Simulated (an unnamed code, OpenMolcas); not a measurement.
What B3LYP cost for C6H8

C6H8 has 14 atoms, and is taken here with a charge of +1 and with spin multiplicity 2. A run at the B3LYP/6-31G* level (106 basis functions) finished in 27 s in the unnamed code, on 1 thread of an Arm Neoverse V1.

Neighbour distances: C–C 1.33 to 1.52 Å, C–H 1.08 to 1.10 Å. Single points, computed with the unnamed code. Settings: unrestricted. Hardware for each run: 1 thread of an Arm Neoverse V1.

Method  Basis                   Energy (hartree)  Wall time
HF      3-21G (70 functions)    −230.22772        2.3 s
B3LYP   6-31G* (106 functions)  −233.08770        27 s

No ratio is drawn from the two times, since the runs differ in settings.

Another geometry was used too. Neighbour distances: C–C 1.33 to 1.52 Å, C–H 1.08 to 1.09 Å. Single point with forces, run with OpenMolcas 26.06. Settings: 6-31G* (100 functions); unrestricted. BP86 result: energy −233.07475 hartree.

The B3LYP/6-31G* run was launched with:
    dft run in.yaml --threads 1 --pin off --max-ram 3480MiB --events-out events.jsonl --progress --plain --runs-dir runs

Each time is the wall time of a single run on a shared host, where other jobs can slow it. The times of the unnamed code are those of a development build of December 2026. Unless noted, its times include a search for a lower state from other starts. The results hold for the settings shown, and need not be converged.
